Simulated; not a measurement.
# Timings for RbCaZrF7: PBE and r²SCAN

The system is a crystal of composition RbCaZrF7. A run at the r²SCAN level (20 atoms, 4×4×4 k mesh) took 91 s, on 4 threads of an Arm Neoverse N1.

Cell: 20 atoms, space group Cmcm, edges of 6.672, 6.672 and 8.662 Å, angles of 90°, 90° and 116.8°, 17.21 Å³ per atom. Single points with forces, stress, Bader charges and fields on a grid, computed with an electronic-structure code. Settings: plane waves to 500 eV with PAW; a 4×4×4 k mesh; no spin polarisation. Each one ran with 4 threads of an Arm Neoverse N1.

| Method | Gap (eV) | Pressure (GPa) | Largest force (eV/Å) | Wall time |
| --- | --- | --- | --- | --- |
| PBE | 5.94 | −1.1 | 0.323 | 84 s |
| r²SCAN | 6.57 | −3.6 | 0.423 | 91 s |

No cost ratio is given, since the runs differ in settings. The gap is 0.63 eV wider with r²SCAN than with PBE.

The r²SCAN run was launched with `dft run input.yaml --threads 4 --pin off --max-ram 8192MiB --backend cpu --events-out ev --progress --plain --runs-dir out`.

Times are wall-clock times, each measured once on a host shared with other jobs, which makes it rough. The program was a development build of December 2026, and later builds may differ in speed. Gaps are read on the k mesh, which can miss the band edges. The results hold for the settings shown, and need not be converged.
